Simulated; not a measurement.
# Si2AsH9O: results and run times by method

Si2AsH9O has 13 atoms, and is taken here as neutral and with spin multiplicity 1. A run at the CCSD(T)/def2-TZVPP level (289 basis functions) needed 3.1 min, on 8 threads of an Arm Neoverse V2. Every run below took under five minutes.

Neighbour distances include: Si–As 2.35 Å, Si–O 1.65 Å, As–H 1.52 Å, Si–H 1.48 to 1.49 Å. No bond of normal length joins SiAsH5O and SiH4, which come within 2.92 Å. The geometry need not be a minimum. Single points, computed with an electronic-structure code. Each run used 8 threads of an Arm Neoverse V2.

| Method | Basis | Energy (hartree) | Correlation energy (hartree) | HOMO–LUMO gap (eV) | Wall time | Notes |
| --- | --- | --- | --- | --- | --- | --- |
| LDA | def2-TZVPP (289 functions) | −2889.33524 | – | – | 1.0 s |  |
| PBE-D4 | def2-TZVPP (289 functions) | −2894.84404 | – | – | 1.6 s |  |
| B97M-V | def2-TZVPP (289 functions) | −2894.99082 | – | – | 6.0 s |  |
| r²SCAN-D4 | def2-TZVPP (289 functions) | −2895.47213 | – | – | 3.0 s |  |
| HF | STO-3G (50 functions) | −2859.56164 | – | – | 0.15 s |  |
| B3LYP-D4 | def2-TZVPP (289 functions) | −2895.68881 | – | – | 2.3 s |  |
| PBE0-D4 | def2-TZVPP (289 functions) | −2894.97533 | – | 7.30 | 2.7 s |  |
| ωB97M-V | def2-TZVPP (289 functions) | −2895.35365 | – | – | 6.5 s |  |
| B2PLYP | def2-TZVPP (289 functions) | −2894.90194 | – | – | 4.5 s | 20 frozen orbitals |
| MP2 | def2-QZVPP (556 functions) | −2893.43920 | −1.11408 | – | 16 s | 20 frozen orbitals |
| RPA@PBE | def2-TZVPP (289 functions) | −2893.55653 | −1.36972 | – | 4.1 s | 20 frozen orbitals |
| CCSD(T) | def2-TZVPP (289 functions) | −2893.13596 | −0.87855 | – | 3.1 min | 20 frozen orbitals |

With matching settings and hardware, B2PLYP/def2-TZVPP took about 2.7 times as long as PBE-D4/def2-TZVPP, RPA@PBE/def2-TZVPP about 2.5 times and CCSD(T)/def2-TZVPP about 110 times. No ratio to PBE-D4/def2-TZVPP is drawn for MP2/def2-QZVPP, since the runs differ in settings.

The CCSD(T)/def2-TZVPP run was launched with `dft run in.yaml --threads 8 --pin off --events-out ev --progress --plain --max-ram 19148MiB`.

Each time is the wall time of a single run on a host shared with other jobs, which makes it rough. The program was a development build of December 2026, and later builds may differ in speed. Unless noted, its times include a search for a lower state from other starts. Results belong to these settings; their convergence is not shown here.
